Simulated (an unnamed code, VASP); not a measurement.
# What r²SCAN cost for Tl2P4Te

The system is a crystal of composition Tl2P4Te. A relaxation of cell and atoms at the r²SCAN+rVV10 level (7 atoms, 4×4×6 k mesh) took 94 min in VASP, with 1 MPI rank on an AMD EPYC (Zen 5).

Starting cell: 7 atoms, space group P4/mmm, edges of 6.309, 6.309 and 4.463 Å, angles of 90°, 25.38 Å³ per atom. Relaxation of cell and atoms, run with VASP 6.6.1. Settings: plane waves to 550 eV with PAW (P, Te, Tl_d); a 4×4×6 k mesh; no spin polarisation. r²SCAN+rVV10 took 94 min with 1 MPI rank on an AMD EPYC (Zen 5). Result: relaxed volume 27.41 Å³/atom, no gap.

The time of r²SCAN+rVV10 includes a first relaxation with PBE, which took 17 min.

Starting cell: 7 atoms, space group P4/mmm, edges of 7.208, 7.208 and 4.184 Å, angles of 90°, 31.05 Å³ per atom. Relaxation of cell and atoms, computed with the unnamed code. Further output: fields on a grid. Settings: plane waves to 420 eV with PAW; a 4×4×6 k mesh; no spin polarisation. PBEsol result: relaxed volume 25.38 Å³/atom, no gap.

Each step of the r²SCAN+rVV10 run was launched with `mpirun -np 1 vasp_std > vasp.out`.

Each time is the wall time of a single run on a shared host, where other jobs can slow it. Results belong to these settings; their convergence is not shown here.
